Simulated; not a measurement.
# C7H10O at 2 levels of theory: results, times and hardware

C7H10O (SMILES CC1=C(O)C=CC1C) has 18 atoms, and is taken here as neutral and with spin multiplicity 1. A run at the r²SCAN-D4/def2-SVP level (162 basis functions) took 4.8 s, on 2 threads of an Arm Neoverse V1.

Neighbour distances: C–O 1.37 Å, C–C 1.34 to 1.53 Å, O–H 0.96 Å, C–H 1.07 to 1.10 Å. Single points, run with an electronic-structure code. Each run used 2 threads of an Arm Neoverse V1.

| Method | Basis | Energy (hartree) | HOMO–LUMO gap (eV) | Wall time | Notes |
| --- | --- | --- | --- | --- | --- |
| r²SCAN-D4 | def2-SVP (162 functions) | −347.49761 | 3.62 | 4.8 s | no search from other starts |
| HF | STO-3G (50 functions) | −341.45816 | – | 0.42 s |  |

No ratio is drawn from the two times, since the runs differ in settings.

The r²SCAN-D4/def2-SVP run was launched with `dft run input.yaml --threads 2 --pin off --max-ram 5220MiB --events-out events.jsonl --progress --plain --runs-dir runs`.

Times are wall-clock times, each measured once on a host shared with other jobs, which makes it rough. The times of the program are those of a development build of December 2026. Unless noted, its times include a search for a lower state from other starts. The results hold for the settings shown, and need not be converged.
